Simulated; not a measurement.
The cost of calculations on CGe2

CGe2 has 3 atoms, and is taken here as neutral and with spin multiplicity 3, which need not be its ground state. A run at the CCSDT(Q)/cc-pVTZ level (116 basis functions) took 81 s, on one NVIDIA H100 GPU and 2 threads of an AMD EPYC 7R13 (Zen 3). Every run below took under five minutes.

Neighbour distances: Ge–C 1.85 Å. Single points, run with an electronic-structure code. Settings: cc-pVTZ (116 functions).

Method    Energy (hartree)  Correlation energy (hartree)  Wall time  Hardware                                            Notes
PBE       −4191.37957       –                             8.5 s      1 × NVIDIA H100 + 2 threads, AMD EPYC 7R13 (Zen 3)  unrestricted
r²SCAN    −4192.00889       –                             9.5 s      1 × NVIDIA H100 + 2 threads, AMD EPYC 7R13 (Zen 3)  unrestricted; also forces
HF        −4188.56536       –                             44 s       1 thread, AMD EPYC 7R13 (Zen 3)                     unrestricted
B3LYP     −4192.14664       –                             8.0 s      1 × NVIDIA H100 + 2 threads, AMD EPYC 7R13 (Zen 3)  unrestricted
ωB97M-V   −4191.80978       –                             11 s       1 × NVIDIA H100 + 2 threads, AMD EPYC 7R13 (Zen 3)  unrestricted; also forces
ωB97X-V   −4191.63559       –                             6.5 s      1 × NVIDIA H100 + 2 threads, AMD EPYC 7R13 (Zen 3)  unrestricted
B2PLYP    −4191.19591       –                             8.0 s      1 × NVIDIA H100 + 2 threads, AMD EPYC 7R13 (Zen 3)  29 frozen orbitals; unrestricted
RPA@PBE   −4189.03483       −0.52553                      7.0 s      1 × NVIDIA H100 + 2 threads, AMD EPYC 7R13 (Zen 3)  29 frozen orbitals; unrestricted
CCSD(T)   −4188.89459       −0.33708                      32 s       1 × NVIDIA H100 + 2 threads, AMD EPYC 7R13 (Zen 3)  29 frozen orbitals; restricted open-shell; also forces
CCSDT(Q)  −4188.89942       −0.34191                      81 s       1 × NVIDIA H100 + 2 threads, AMD EPYC 7R13 (Zen 3)  29 frozen orbitals; restricted open-shell

No ratio to PBE is drawn for the higher levels, because of different settings or searches for a lower state. ⟨S²⟩ of the unrestricted determinant reaches 2.29, against 2.00 for a pure spin state. CCSDT(Q) lies 4.83 millihartree below CCSD(T).

The CCSDT(Q) run was launched with:
    dft run in.yaml --threads 2 --pin off --events-out ev --progress --plain --max-ram 24576MiB --backend cuda --devices 0, --max-vram 18GiB

Each time is the wall time of a single run on a host shared with other jobs, which makes it rough. Other jobs may have used the GPU too. The program was a development build of December 2026, and later builds may differ in speed. Unless noted, its times include a search for a lower state from other starts. Results belong to these settings; their convergence is not shown here.
